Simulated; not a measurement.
# Timings for C3H3S: PBE, CCSD(T) and more

C3H3S has 7 atoms, and is taken here with a charge of +1 and with spin multiplicity 1. A run at the CCSD(T)/def2-TZVPP level (177 basis functions) needed 30 s, on 2 threads of an Arm Neoverse V1.

Neighbour distances: C–C 1.27 to 1.30 Å, S–H 1.35 to 1.36 Å. No bond of normal length joins C3 and H3S, which come within 2.82 Å. Single points, run with an electronic-structure code. Settings: def2-TZVPP (177 functions). Each run used 2 threads of an Arm Neoverse V1.
- PBE-D4: 1.3 s; energy −513.46533 hartree
- r²SCAN-D4: 2.8 s; energy −513.68066 hartree
- B3LYP-D4: 2.2 s; energy −513.81707 hartree
- PBE0-D4: 1.9 s; energy −513.49349 hartree, HOMO–LUMO gap 5.04 eV
- ωB97M-V: 6.5 s; energy −513.71724 hartree
- CCSD(T) (8 frozen orbitals): 30 s; energy −513.06328 hartree, correlation energy −0.66957 hartree

With matching settings and hardware, r²SCAN-D4 took about 2.2 times as long as PBE-D4, ωB97M-V about 5.0 times and CCSD(T) about 23 times.

The CCSD(T) run was launched with `dft run in.yaml --threads 2 --pin off --events-out ev --progress --plain --max-ram 4352MiB`.

Times are wall-clock times, each measured once on a shared host, where other jobs can slow it. The times of the program are those of a development build of December 2026. Unless noted, its times include a search for a lower state from other starts. Results belong to these settings; their convergence is not shown here.
